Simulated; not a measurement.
How long does CCSD(T) take for C4H5ClFN?

C4H5ClFN (SMILES CC(F)(C#N)CCl) has 12 atoms, and is taken here as neutral and with spin multiplicity 1. A run at the CCSD(T)/def2-SVP level (127 basis functions) took 31 s, on 2 threads of an Arm Neoverse V1. Every run below took under a minute.

Neighbour distances include: C–Cl 1.78 Å, C–F 1.39 Å, C–N 1.16 Å, C–C 1.48 to 1.53 Å. Single points, run with an electronic-structure code. Each one ran with 2 threads of an Arm Neoverse V1.

Method   Basis                       Energy (hartree)  Correlation energy (hartree)  Wall time  Notes
MP2      def2-TZVPP (298 functions)  −769.17286        −1.28467                      13 s       11 frozen orbitals
CCSD(T)  def2-SVP (127 functions)    −768.46733        −1.09962                      31 s       11 frozen orbitals

No ratio is drawn from the two times, since the runs differ in settings.

Another geometry was used too. Neighbour distances include: C–Cl 1.78 Å, C–F 1.39 Å, C–N 1.14 Å, C–C 1.46 to 1.53 Å. Single point, run with an electronic-structure code. Settings: def2-SVP (127 functions); no search from other starts. r²SCAN-D4 took 3.3 s on 2 threads of an Arm Neoverse V1. Result: energy −769.62902 hartree.

The CCSD(T)/def2-SVP run was launched with:
    dft run input.yaml --threads 2 --pin off --max-ram 4350MiB --events-out events.jsonl --progress --plain --runs-dir runs

Each time is the wall time of a single run on a host shared with other jobs, which makes it rough. The program was a development build of December 2026, and later builds may differ in speed. Unless noted, its times include a search for a lower state from other starts. The results hold for the settings shown, and need not be converged.
